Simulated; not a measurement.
# B2NCl: results and run times by method

B2NCl (SMILES [B]N=BCl) has 4 atoms, and is taken here as neutral and with spin multiplicity 3, which need not be its ground state. A run at the CCSD(T)/def2-TZVPP level (135 basis functions) finished in 20 s, on 2 threads of an Intel Xeon 6975P-C (Granite Rapids). Every run below took under a minute.

Neighbour distances: B–Cl 1.73 Å, B–N 1.26 to 1.36 Å. Single points, run with an electronic-structure code. Settings: unrestricted. Each run used 2 threads of an Intel Xeon 6975P-C (Granite Rapids).

| Method | Basis | Energy (hartree) | Correlation energy (hartree) | Dipole (D) | Wall time | Notes |
| --- | --- | --- | --- | --- | --- | --- |
| PBE0 | def2-TZVPD (157 functions) | −564.34555 | – | 1.98 | 3.6 s | also forces |
| CCSD(T) | def2-TZVPP (135 functions) | −563.89249 | −0.55727 | – | 20 s | 8 frozen orbitals |

No ratio is drawn from the two times, since the runs differ in settings.

Another geometry was used too. Neighbour distances: B–Cl 1.69 Å, B–N 1.27 to 1.35 Å. Single point, computed with an electronic-structure code. Settings: def2-SVP (60 functions); unrestricted; no search from other starts. r²SCAN-D4 took 0.79 s on 2 threads of an Intel Xeon 6975P-C (Granite Rapids). Result: energy −564.27652 hartree.

The CCSD(T)/def2-TZVPP run was launched with `dft run input.yaml --threads 2 --pin off --max-ram 4350MiB --events-out events.jsonl --progress --plain --runs-dir runs`.

Times are wall-clock times, each measured once on a shared host, where other jobs can slow it. The program was a development build of December 2026, and later builds may differ in speed. Unless noted, its times include a search for a lower state from other starts. Results belong to these settings; their convergence is not shown here.
